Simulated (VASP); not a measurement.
The cost of calculations on La2Ta

The system is a crystal of composition La2Ta. A run at the r²SCAN level (3 atoms, 12×12×10 k mesh) finished in 14 min in VASP, with 1 MPI rank on an Intel Xeon.

Cell: 3 atoms, space group P-6m2, edges of 5.356, 5.356 and 3.398 Å, angles of 90°, 90° and 120°, 28.14 Å³ per atom. Single points with forces and stress, run with VASP 6.6.1. Settings: a 12×12×10 k mesh; no spin polarisation.

Method  Basis                    Gap (eV)  Pressure (GPa)  Wall time  Hardware
PBE     PAW (La, Ta_pv), 520 eV  none      0.0             6.3 min    1 MPI rank, Intel Xeon Platinum 8488C (Sapphire Rapids)
r²SCAN  PAW (La, Ta_pv), 550 eV  none      −0.6            14 min     1 MPI rank, Intel Xeon

No cost ratio is given, since the runs differ in hardware and settings. The time of r²SCAN includes a first step with PBE, which took 3.4 min.

Each step of the r²SCAN run was launched with:
    mpirun -np 1 vasp_std > vasp.out

Each time is the wall time of a single run on a host shared with other jobs, which makes it rough. The results hold for the settings shown, and need not be converged.
